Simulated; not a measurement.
# How long does PBE0 take for C5H8AlP?

C5H8AlP has 15 atoms, and is taken here with a charge of +1 and with spin multiplicity 2. A run at the PBE0-D4/def2-TZVP level (277 basis functions) needed 27 s, on 4 threads of an Intel Xeon at 2.5 GHz, building on an earlier run.

Neighbour distances include: Al–P 2.43 Å, C–P 1.74 Å, C–C 1.40 to 1.41 Å, Al–H 1.60 Å. No bond of normal length joins C5H6AlP, H and H, which come within 0.79 Å. Single points, run with an electronic-structure code. Settings: def2-TZVP (277 functions); unrestricted; no search from other starts; started from an earlier run. Each run used 4 threads of an Intel Xeon at 2.5 GHz.

| Method | Energy (hartree) | Wall time |
| --- | --- | --- |
| PBE-D4 | −778.35720 | 12 s |
| PBE0-D4 | −778.42269 | 27 s |

No ratio is drawn from the two times, because of a start from an earlier run.

The PBE0-D4 run was launched with `dft run in.yaml --threads 4 --pin off --events-out ev --progress --plain --max-ram 4787MiB`.

Times are wall-clock times, each measured once on a host shared with other jobs, which makes it rough. The program was a development build of December 2026, and later builds may differ in speed. The results hold for the settings shown, and need not be converged.
